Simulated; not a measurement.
# What PBE and r²SCAN cost for La5N

The system is a crystal of composition La5N. A run at the r²SCAN level (6 atoms, 8×8×8 k mesh) finished in 1.7 min, on 1 thread of an Intel Xeon Platinum 8259CL (Cascade Lake).

Cell: 6 atoms, space group I4/m, edges of 6.578 Å, angles of 99.3°, 99.3° and 132.5°, 32.02 Å³ per atom. Single points with forces and stress, run with an electronic-structure code. Settings: an 8×8×8 k mesh; no spin polarisation. Hardware for each run: 1 thread of an Intel Xeon Platinum 8259CL (Cascade Lake).
- PBE (plane waves to 420 eV with PAW; also bands on a path, DOS, Bader charges, populations and fields on a grid): 4.4 min; no gap, pressure 0.0 GPa, largest force 0.002 eV/Å
- r²SCAN (plane waves to 500 eV with PAW): 1.7 min; no gap, pressure 0.2 GPa, largest force 0.066 eV/Å

No cost ratio is given, since the runs differ in settings.

The r²SCAN run was launched with `dft run input.yaml --threads 1 --pin off --max-ram 2560MiB --backend cpu --events-out ev --progress --plain --runs-dir out`.

Each time is the wall time of a single run on a host shared with other jobs, which makes it rough. The times of the program are those of a development build of December 2026. Results belong to these settings; their convergence is not shown here.
